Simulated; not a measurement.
The cost of calculations on BSiH3F

BSiH3F (SMILES B[SiH+]F) has 6 atoms, and is taken here with a charge of +1 and with spin multiplicity 3, which need not be its ground state. A run at the PBE0/def2-TZVPD level (147 basis functions) needed 13 s, on 1 thread of an Intel Xeon Platinum 8259CL (Cascade Lake). Every run below took under a minute.

Neighbour distances: Si–F 1.58 Å, B–Si 2.02 Å, Si–H 1.48 Å, B–H 1.19 Å. Single point, run with an electronic-structure code. Settings: def2-TZVPD (147 functions); unrestricted. PBE0 took 13 s on 1 thread of an Intel Xeon Platinum 8259CL (Cascade Lake). Result: energy −415.33370 hartree.

Another geometry was used too. Neighbour distances: Si–F 1.58 Å, B–Si 1.95 Å, Si–H 1.45 Å, B–H 1.17 Å. Single point, run with an electronic-structure code. Settings: def2-SVP (61 functions); unrestricted; no search from other starts. r²SCAN-D4 took 2.6 s on 1 thread of an Intel Xeon Platinum 8259CL (Cascade Lake). Result: energy −415.23092 hartree.

The PBE0/def2-TZVPD run was launched with:
    dft run input.yaml --threads 1 --pin off --max-ram 2610MiB --events-out events.jsonl --progress --plain --runs-dir runs

Each time is the wall time of a single run on a shared host, where other jobs can slow it. The times of the program are those of a development build of December 2026. Unless noted, its times include a search for a lower state from other starts. The results hold for the settings shown, and need not be converged.
